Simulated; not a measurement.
# Timings for WNHCl4: PBE, RPA@HF and more

WNHCl4 has 7 atoms, and is taken here as neutral and with spin multiplicity 3, which need not be its ground state. A run at the RPA@HF/def2-SVP level (123 basis functions) took 5.5 s, on 4 threads of an Intel Xeon Platinum 8259CL (Cascade Lake). Every run below took under a minute.

Neighbour distances: W–Cl 2.33 Å, W–N 1.72 Å, N–H 1.02 Å. Single points, computed with an electronic-structure code. Settings: def2-TZVP (225 functions); unrestricted; no search from other starts; core potential. Each one ran with 4 threads of an Intel Xeon Platinum 8259CL (Cascade Lake).
- PBE-D4 (started from an earlier run): 5.5 s; energy −1962.73596 hartree
- r²SCAN-D4 (started from an earlier run): 11 s; energy −1963.38139 hartree
- PBE0-D4: 14 s; energy −1962.80211 hartree

No ratio to PBE-D4 is drawn for r²SCAN-D4 or PBE0-D4, because of different settings or a start from an earlier run.

Another geometry was used too. Neighbour distances: W–Cl 2.30 to 2.39 Å, W–N 1.70 Å, N–H 1.05 Å. The geometry need not be a minimum. Single point, computed with an electronic-structure code. Settings: def2-SVP (123 functions); unrestricted; no search from other starts; core potential. RPA@HF (21 frozen orbitals) took 5.5 s on 4 threads of an Intel Xeon Platinum 8259CL (Cascade Lake). Result: energy −1959.95487 hartree, correlation energy −1.07505 hartree.

⟨S²⟩ of the unrestricted determinant reaches 2.20, against 2.00 for a pure spin state.

The RPA@HF/def2-SVP run was launched with `dft run in.yaml --threads 4 --pin off --events-out ev --progress --plain --max-ram 4787MiB`.

Times are wall-clock times, each measured once on a host shared with other jobs, which makes it rough. The program was a development build of December 2026, and later builds may differ in speed. The results hold for the settings shown, and need not be converged.
